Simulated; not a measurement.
# C7H5CoO2: results and run times by method

C7H5CoO2 has 15 atoms, and is taken here as neutral and with spin multiplicity 3, which need not be its ground state. A run at the PBE-QIDH/def2-TZVP level (354 basis functions) finished in 75 s, on 4 threads of an Arm Neoverse V2, building on an earlier run. Every run below took under five minutes.

Neighbour distances: Co–C 1.82 to 2.32 Å, C–O 1.16 Å, C–C 1.42 to 1.44 Å, C–H 1.10 Å. Single points, computed with an electronic-structure code. Settings: unrestricted; no search from other starts. Each run used 4 threads of an Arm Neoverse V2.

| Method | Basis | Energy (hartree) | Wall time | Notes |
| --- | --- | --- | --- | --- |
| PBE-D4 | def2-TZVP (354 functions) | −1802.49268 | 15 s | started from an earlier run |
| r²SCAN-D4 | def2-TZVP (354 functions) | −1802.96151 | 33 s | started from an earlier run |
| HF | STO-3G (68 functions) | −1778.76897 | 4.9 s |  |
| PBE0-D4 | def2-TZVP (354 functions) | −1802.46146 | 32 s | started from an earlier run |
| PBE-QIDH | def2-TZVP (354 functions) | −1802.20583 | 75 s | 14 frozen orbitals; started from an earlier run |

No ratio to PBE-D4/def2-TZVP is drawn for r²SCAN-D4/def2-TZVP, PBE0-D4/def2-TZVP or PBE-QIDH/def2-TZVP, because of a start from an earlier run. ⟨S²⟩ of the unrestricted determinant reaches 4.02, against 2.00 for a pure spin state.

The PBE-QIDH/def2-TZVP run was launched with `dft run in.yaml --threads 4 --pin off --events-out ev --progress --plain --max-ram 4787MiB`.

Each time is the wall time of a single run on a host shared with other jobs, which makes it rough. The times of the program are those of a development build of December 2026. The results hold for the settings shown, and need not be converged.
